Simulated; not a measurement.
# Timings for C3H8AlNO: r²SCAN, CCSD(T) and more

C3H8AlNO has 14 atoms, and is taken here as neutral and with spin multiplicity 1. A run at the CCSD(T)/def2-SVP level (128 basis functions) finished in 7.8 s, on 2 threads of an Intel Xeon 6975P-C (Granite Rapids). Every run below took under ten seconds.

Neighbour distances include: Al–O 1.74 Å, Al–N 2.02 Å, Al–C 1.94 Å, C–O 1.33 Å. Single points, computed with an electronic-structure code. Hardware for each run: 2 threads of an Intel Xeon 6975P-C (Granite Rapids).

| Method | Basis | Energy (hartree) | Correlation energy (hartree) | Wall time | Notes |
| --- | --- | --- | --- | --- | --- |
| MP2 | def2-TZVPP (309 functions) | −490.64820 | −1.02615 | 6.0 s | 10 frozen orbitals |
| CCSD(T) | def2-SVP (128 functions) | −490.15949 | −0.91039 | 7.8 s | 10 frozen orbitals |

No ratio is drawn from the two times, since the runs differ in settings.

Another geometry was used too. Neighbour distances include: Al–O 1.66 Å, Al–N 2.03 Å, Al–C 1.99 Å, C–O 1.34 Å. Single point, run with an electronic-structure code. Settings: def2-SVP (128 functions); no search from other starts. r²SCAN-D4 took 1.2 s on 2 threads of an Intel Xeon 6975P-C (Granite Rapids). Result: energy −491.11522 hartree, HOMO–LUMO gap 5.58 eV.

The CCSD(T)/def2-SVP run was launched with `dft run input.yaml --threads 2 --pin off --max-ram 5220MiB --events-out events.jsonl --progress --plain --runs-dir runs`.

Each time is the wall time of a single run on a host shared with other jobs, which makes it rough. The times of the program are those of a development build of December 2026. Unless noted, its times include a search for a lower state from other starts. Results belong to these settings; their convergence is not shown here.
